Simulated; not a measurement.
# What PBE and CCSD(T) cost for Ga2Cl3

Ga2Cl3 has 5 atoms, and is taken here as neutral and with spin multiplicity 4, which need not be its ground state. A run at the CCSD(T)/def2-SVP level (118 basis functions) needed 37 s, on 4 threads of an Arm Neoverse V1, building on an earlier run. Every run below took under a minute.

Neighbour distances: Ga–Ga 2.49 Å, Ga–Cl 2.14 to 2.78 Å. Single points, run with an electronic-structure code. Settings: unrestricted; no search from other starts. Each run used 4 threads of an Arm Neoverse V1.

| Method | Basis | Energy (hartree) | Correlation energy (hartree) | Wall time | Notes |
| --- | --- | --- | --- | --- | --- |
| BLYP-D4 | def2-TZVP (207 functions) | −5230.55182 | – | 4.5 s | started from an earlier run |
| PBE-D4 | def2-TZVP (207 functions) | −5229.26949 | – | 4.7 s | started from an earlier run |
| r²SCAN-D4 | def2-TZVP (207 functions) | −5230.29933 | – | 13 s | started from an earlier run |
| HF | STO-3G (63 functions) | −5165.82999 | – | 4.2 s |  |
| PBE0-D4 | def2-TZVP (207 functions) | −5229.44865 | – | 9.5 s | started from an earlier run |
| r²SCAN0-D4 | def2-TZVP (207 functions) | −5230.23322 | – | 17 s | started from an earlier run |
| MP2 | def2-TZVP (207 functions) | −5226.05220 | −0.94982 | 8.0 s | 33 frozen orbitals; started from an earlier run |
| CCSD(T) | def2-SVP (118 functions) | −5224.94871 | −0.81857 | 37 s | 33 frozen orbitals; started from an earlier run |

No ratio to PBE-D4/def2-TZVP is drawn for the higher levels, because of different settings or a start from an earlier run.

The CCSD(T)/def2-SVP run was launched with `dft run in.yaml --threads 4 --pin off --events-out ev --progress --plain --max-ram 8704MiB`.

Each time is the wall time of a single run on a shared host, where other jobs can slow it. The times of the program are those of a development build of December 2026. Results belong to these settings; their convergence is not shown here.
